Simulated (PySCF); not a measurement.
# The cost of calculations on C6N6OOs

C6N6OOs has 14 atoms, and is taken here as neutral and with spin multiplicity 1. A run at the ωB97X level (214 basis functions) needed 61 s in PySCF, on 4 threads of an Intel Xeon at 2.5 GHz (Skylake/Cascade Lake), building on an earlier run. Every run below took under five minutes.

Neighbour distances: Os–O 1.70 Å, Os–C 2.04 to 2.14 Å, C–N 1.16 Å. Single points with forces, computed with PySCF 2.14.0. Settings: Os def2-SVP with ECP60, O def2-SVP, C def2-SVP, N def2-SVP (214 functions); density fitting; started from an earlier run. Each one ran with 4 threads of an Intel Xeon at 2.5 GHz (Skylake/Cascade Lake).
- revPBE: 50 s; energy −722.21803 hartree, HOMO–LUMO gap 0.97 eV, dipole 3.35 D
- r²SCAN: 72 s; energy −721.95455 hartree, HOMO–LUMO gap 1.16 eV, dipole 3.49 D
- HF: 22 s; energy −717.59432 hartree, HOMO–LUMO gap 8.35 eV, dipole 4.59 D
- ωB97X: 61 s; energy −722.01332 hartree, HOMO–LUMO gap 6.76 eV, dipole 4.35 D

No ratio to revPBE is drawn for r²SCAN or ωB97X, because of a start from an earlier run.

The ωB97X run was launched with `OMP_NUM_THREADS=4 python run.py`.

Times are wall-clock times, each measured once on a host shared with other jobs, which makes it rough. The results hold for the settings shown, and need not be converged.
